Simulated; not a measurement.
# Ba3Sr5S8: results and run times by method

The system is a periodic cell of composition Ba3Sr5S8. A run at the HSE06 level (64 atoms, 1×1×1 k mesh) needed 22 s, on one NVIDIA GB200 GPU and 8 threads of an Arm Neoverse V2.

Cell: 64 atoms, space group P1, edges of 12.225 Å, angles of 90°, 28.55 Å³ per atom. Single point with forces, populations and analysis of states, run with an electronic-structure code. Settings: plane waves to 420 eV with PAW; a 1×1×1 k mesh; no spin polarisation. HSE06 took 22 s on one NVIDIA GB200 GPU and 8 threads of an Arm Neoverse V2. Result: gap 3.20 eV, largest force 0.067 eV/Å.

Starting cell: 64 atoms, space group P1, edges of 12.215 Å, angles of 90°, 28.48 Å³ per atom. Relaxation of the atoms and part of the cell, run with an electronic-structure code. Further output: populations. Settings: plane waves to 420 eV with PAW; a 1×1×1 shifted k mesh; no spin polarisation; symmetry off. PBEsol took 4.2 s on one NVIDIA GB200 GPU and 8 threads of an Arm Neoverse V2. Result: relaxed volume 28.55 Å³/atom, gap 2.77 eV.

The HSE06 run was launched with `dft run in.yaml --threads 8 --pin off --max-ram 118750MiB --runs-dir r --events-out ev --progress --plain --backend cuda --devices 0, --max-vram 170GiB`.

Times are wall-clock times, each measured once on a shared host, where other jobs can slow it. Other jobs may have used the GPU too. The program was a development build of December 2026, and later builds may differ in speed. Gaps are read on the k mesh, which can miss the band edges. The results hold for the settings shown, and need not be converged.
